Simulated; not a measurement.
Timings for ZrTaTe4: PBE, r²SCAN and more

The system is a crystal of composition ZrTaTe4. A run at the r²SCAN level (6 atoms, 6×6×2 k mesh) took 12 s, on 8 threads of an Arm Neoverse V2. Every run below took under five minutes.

Cell: 6 atoms, space group P-3m1, edges of 3.833, 3.833 and 14.508 Å, angles of 90°, 90° and 120°, 30.76 Å³ per atom. Single points with forces, stress and populations, run with an electronic-structure code. Settings: a 6×6×2 k mesh; spin-polarised.

Method    Basis        Gap (eV)  Pressure (GPa)  Largest force (eV/Å)  Net moment (μB)  Wall time  Hardware                    Notes
PBE+U     PAW, 420 eV  none      0.4             0.057                 0.56             4.8 min    4 threads, Arm Neoverse V1  U = 2 eV on Ta; also fields on a grid
PBEsol+U  PAW, 420 eV  none      −1.8            0.276                 0.00             4.8 s      4 threads, Arm Neoverse V1  U = 5 eV on Ta; total moment held
r²SCAN    PAW, 500 eV  none      −0.5            0.280                 0.10             12 s       8 threads, Arm Neoverse V2

No ratio to PBE+U is drawn for r²SCAN, since the runs differ in hardware and settings.

The r²SCAN run was launched with:
    dft run input.yaml --threads 8 --pin off --max-ram 12288MiB --backend cpu --events-out ev --progress --plain --runs-dir out

Each time is the wall time of a single run on a shared host, where other jobs can slow it. The program was a development build of December 2026, and later builds may differ in speed. With spin, its times can include a search for a lower state. Some runs may not have reached the lowest state. The results hold for the settings shown, and need not be converged.
